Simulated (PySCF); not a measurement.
# What BLYP and PBE0 cost for C4H6O2Si

C4H6O2Si (SMILES O=C(O)C#CC[SiH3]) has 13 atoms, and is taken here as neutral and with spin multiplicity 1. An NMR calculation at the PBE0/pcSseg-1 level (156 basis functions) finished in 26 s in PySCF, on 1 thread of an Intel Xeon Platinum 8488C (Sapphire Rapids). Every run below took under a minute.

Neighbour distances include: Si–C 1.92 Å, C–O 1.21 to 1.35 Å, C–C 1.21 to 1.43 Å, Si–H 1.46 Å. NMR calculations, computed with PySCF 2.14.0 (with in-house routines). Settings: density fitting. Hardware for each run: 1 thread of an Intel Xeon Platinum 8488C (Sapphire Rapids).

| Method | Basis | Mean C shielding (ppm) | Mean H shielding (ppm) | HOMO–LUMO gap (eV) | Wall time | Notes |
| --- | --- | --- | --- | --- | --- | --- |
| BLYP | pcSseg-0 (79 functions) | 103.0 | 29.80 | 4.43 | 9.2 s |  |
| KT3 | 6-31++G** (166 functions) | 123.2 | 28.06 | 4.52 | 22 s | continuum solvent, chloroform; also field gradients and a triplet excitation |
| PBE0 | pcSseg-1 (156 functions) | 103.3 | 27.98 | 6.80 | 26 s | also field gradients and fields on a grid |

No ratio to BLYP/pcSseg-0 is drawn for PBE0/pcSseg-1, since the runs differ in settings.

Times are wall-clock times, each measured once on a shared host, where other jobs can slow it. The results hold for the settings shown, and need not be converged.
